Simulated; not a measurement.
# How long does r²SCAN take for Ba2ZnH6?

The system is a crystal of composition Ba2ZnH6. A run at the r²SCAN level (9 atoms, 6×6×6 k mesh) needed 74 s, on 1 thread of an AMD EPYC 9R45 (Zen 5). Every run below took under five minutes.

Cell: 9 atoms, space group Fm-3m, edges of 5.617 Å, angles of 60°, 13.92 Å³ per atom. Single points with forces and stress, run with an electronic-structure code. Settings: no spin polarisation. Each one ran with 1 thread of an AMD EPYC 9R45 (Zen 5).

| Method | Basis | k mesh | Gap (eV) | Pressure (GPa) | Largest force (eV/Å) | Wall time | Notes |
| --- | --- | --- | --- | --- | --- | --- | --- |
| PBE | PAW, 420 eV | 4×4×4 | 1.76 | 0.0 | 0.002 | 1.1 s |  |
| r²SCAN | PAW, 500 eV | 6×6×6 | 2.18 | −0.5 | 0.085 | 74 s | also bands on a path, DOS, Bader charges and populations |

No cost ratio is given, since the runs differ in settings.

The r²SCAN run was launched with `dft run input.yaml --threads 1 --pin off --max-ram 2560MiB --backend cpu --events-out ev --progress --plain --runs-dir out`.

Times are wall-clock times, each measured once on a host shared with other jobs, which makes it rough. The program was a development build of December 2026, and later builds may differ in speed. Gaps are read on the k mesh, which can miss the band edges. The results hold for the settings shown, and need not be converged.
